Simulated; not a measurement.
# Ge8F4: results and run times by method

The system is a slab of composition Ge8F4. A run at the HSE06 level (12 atoms, 4×3×1 k mesh) needed 2.8 min, on 7 threads of an Arm Neoverse V2. Every run below took under five minutes.

Starting cell: 12 atoms, edges of 4.013, 5.676 and 21.520 Å, angles of 90°. Relaxation of the atoms, computed with an electronic-structure code. Further output: populations. Settings: plane waves to 420 eV with PAW; a 6×4×1 k mesh; no spin polarisation. PBEsol took 34 s on 7 threads of an Arm Neoverse V2. Result: gap 0.63 eV.

Cell: 12 atoms, edges of 4.013, 5.676 and 21.520 Å, angles of 90°. Its atoms' positions may differ from those above. Single point with forces, populations and analysis of states, run with an electronic-structure code. Settings: plane waves to 420 eV with PAW; a 4×3×1 k mesh; no spin polarisation. HSE06 took 2.8 min on 7 threads of an Arm Neoverse V2. Result: gap 1.56 eV, largest force 0.376 eV/Å.

Times are wall-clock times, each measured once on a host shared with other jobs, which makes it rough. The times of the program are those of a development build of December 2026. Gaps lie between the cell's highest filled and lowest empty level on the k mesh. Results belong to these settings; their convergence is not shown here.
